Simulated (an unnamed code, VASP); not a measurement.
# How long does r²SCAN take for BaCrSO?

The system is a crystal of composition BaCrSO. A run at the r²SCAN level (8 atoms, 5×5×3 k mesh) needed 20 min in VASP, with 1 MPI rank on an Intel Xeon.

Cell: 8 atoms, space group Cmcm, edges of 3.932, 6.674 and 6.071 Å, angles of 90°, 90° and 72.9°, 19.03 Å³ per atom. Single points with forces, stress and populations, computed with VASP 6.6.1. Settings: a 5×5×3 k mesh; spin-polarised. Each run used 1 MPI rank on an Intel Xeon.
- RPBE (plane waves to 600 eV with PAW (Ba_sv, Cr_pv, O, S)): 6.5 min; no gap, pressure 8.6 GPa, largest force 0.616 eV/Å, net moment 8.00 μB
- r²SCAN (plane waves to 660 eV with PAW (Ba_sv, Cr_pv, O, S); also fields on a grid): 20 min; no gap, pressure 5.5 GPa, largest force 0.426 eV/Å, net moment 8.00 μB

No cost ratio is given, since the runs differ in settings. The time of r²SCAN includes a first step with PBE, which took 7.6 min.

The starting cell is the same as above. Relaxation of cell and atoms, run with the unnamed code. Further output: DOS, Bader charges, populations and fields on a grid. Settings: plane waves to 500 eV with PAW; a 5×5×3 k mesh; spin-polarised; symmetry off; started from an earlier run; r²SCAN. Result: relaxed volume 20.20 Å³/atom, no gap, net moment 8.00 μB.

Each step of the r²SCAN (VASP) run was launched with `mpirun -np 1 vasp_std > vasp.out`.

Times are wall-clock times, each measured once on a shared host, where other jobs can slow it. The unnamed code was a development build of December 2026. The results hold for the settings shown, and need not be converged.
